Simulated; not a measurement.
C2H5BF at 4 levels of theory: results, times and hardware

C2H5BF (SMILES C=[B-](C)F) has 9 atoms, and is taken here with a charge of −1 and with spin multiplicity 1. A run at the CCSD(T)/def2-SVPD level (123 basis functions) needed 12 s, on 2 threads of an Arm Neoverse V2.

Neighbour distances: B–F 1.43 Å, B–C 1.45 to 1.61 Å, C–H 1.10 to 1.11 Å. Single points, run with an electronic-structure code. Each run used 2 threads of an Arm Neoverse V2.

Method   Basis                        Energy (hartree)  Correlation energy (hartree)  HOMO–LUMO gap (eV)  Wall time  Notes
PBE0     def2-TZVPD (196 functions)   −203.83507        –                             3.56                3.3 s      also forces
MP2      def2-TZVPPD (236 functions)  −203.62020        −0.72437                      –                   3.3 s      4 frozen orbitals
CCSD(T)  def2-SVPD (123 functions)    −203.32114        −0.65673                      –                   12 s       4 frozen orbitals

No ratio to PBE0/def2-TZVPD is drawn for MP2/def2-TZVPPD or CCSD(T)/def2-SVPD, since the runs differ in settings. The highest filled level lies above zero in at least one run, where the extra charge is then held only by the finite basis.

Another geometry was used too. Neighbour distances: B–F 1.44 Å, B–C 1.43 to 1.63 Å, C–H 1.09 Å. Single point, run with an electronic-structure code. Settings: def2-SVPD (123 functions); no search from other starts. r²SCAN-D4 took 1.6 s on 2 threads of an Arm Neoverse V2. Result: energy −203.72460 hartree.

The CCSD(T)/def2-SVPD run was launched with:
    dft run input.yaml --threads 2 --pin off --max-ram 4350MiB --events-out events.jsonl --progress --plain --runs-dir runs

Times are wall-clock times, each measured once on a shared host, where other jobs can slow it. The program was a development build of December 2026, and later builds may differ in speed. Unless noted, its times include a search for a lower state from other starts. The results hold for the settings shown, and need not be converged.
